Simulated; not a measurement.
# Li3Sn4: results and run times by method

Li3Sn4 has 7 atoms, and is taken here with a charge of +1 and with spin multiplicity 1. A run at the CCSD(T)/def2-SVP level (131 basis functions) finished in 44 s, on 4 threads of an Arm Neoverse V2, building on an earlier run. Every run below took under a minute.

Neighbour distances: Sn–Sn 2.84 to 3.40 Å, Li–Sn 2.79 to 2.99 Å. Single points, run with an electronic-structure code. Settings: no search from other starts. Each one ran with 4 threads of an Arm Neoverse V2.

| Method | Basis | Energy (hartree) | Correlation energy (hartree) | HOMO–LUMO gap (eV) | Wall time | Notes |
| --- | --- | --- | --- | --- | --- | --- |
| LDA | def2-TZVP (242 functions) | −878.08117 | – | 0.91 | 1.9 s | core potential; started from an earlier run |
| PBE-D4 | def2-TZVP (242 functions) | −879.73782 | – | 0.93 | 4.2 s | core potential; started from an earlier run; also forces |
| r²SCAN-D4 | def2-TZVP (242 functions) | −880.10250 | – | 1.10 | 7.5 s | core potential; started from an earlier run |
| HF | STO-3G (123 functions) | −23875.31624 | – | 5.53 | 3.7 s |  |
| CAM-B3LYP-D4 | def2-TZVP (242 functions) | −879.64944 | – | 3.82 | 8.0 s | core potential; started from an earlier run |
| PBE0-D4 | def2-TZVP (242 functions) | −879.76893 | – | 2.11 | 8.0 s | core potential; started from an earlier run |
| ωB97M-V | def2-TZVP (242 functions) | −879.56065 | – | 5.17 | 24 s | core potential; started from an earlier run |
| MP2 | def2-TZVP (242 functions) | −877.16526 | −1.42507 | – | 9.0 s | 16 frozen orbitals; core potential; started from an earlier run |
| CCSD(T) | def2-SVP (131 functions) | −876.20068 | −0.49935 | – | 44 s | 16 frozen orbitals; core potential; started from an earlier run |

No ratio to PBE-D4/def2-TZVP is drawn for the higher levels, since the runs differ in settings.

The CCSD(T)/def2-SVP run was launched with `dft run in.yaml --threads 4 --pin off --events-out ev --progress --plain --max-ram 4787MiB`.

Times are wall-clock times, each measured once on a shared host, where other jobs can slow it. The times of the program are those of a development build of December 2026. The results hold for the settings shown, and need not be converged.
